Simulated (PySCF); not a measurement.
# Timings for AlNH2BrCl: RPA@PBE and G₀W₀@PBE0

The system is AlNH2BrCl in a periodic box. A run at the G₀W₀@PBE0 level (6 atoms, 1×1×1 k mesh) took 35 s in PySCF, on 2 threads of an Arm Neoverse V2, building on an earlier run. Every run below took under a minute.

Cell: 6 atoms, edges of 12.000, 13.000 and 12.000 Å, angles of 90°. Single points, run with PySCF 2.14.0. Settings: Gaussian basis 6-31g* (all-electron); a 1×1×1 k mesh; no spin polarisation; integrals read from an earlier run. Each run used 2 threads of an Arm Neoverse V2.

| Method | Gap (eV) | Correlation energy (eV/atom) | Wall time | Notes |
| --- | --- | --- | --- | --- |
| RPA@PBE | – | −3.989 | 39 s | 20 frozen bands; time includes a second solve with a finite-size correction |
| G₀W₀@PBE0 | 10.81 | – | 35 s | 20 frozen bands |

No ratio is drawn from the two times, because of a start from an earlier run. The 10.81 eV of G₀W₀@PBE0 is a quasiparticle gap; its starting point has 7.19 eV.

The G₀W₀@PBE0 run was launched with `OMP_NUM_THREADS=2 python -u run.py > log`.

Each time is the wall time of a single run on a host shared with other jobs, which makes it rough. Gaps lie between the cell's highest filled and lowest empty level on the k mesh. Results belong to these settings; their convergence is not shown here.
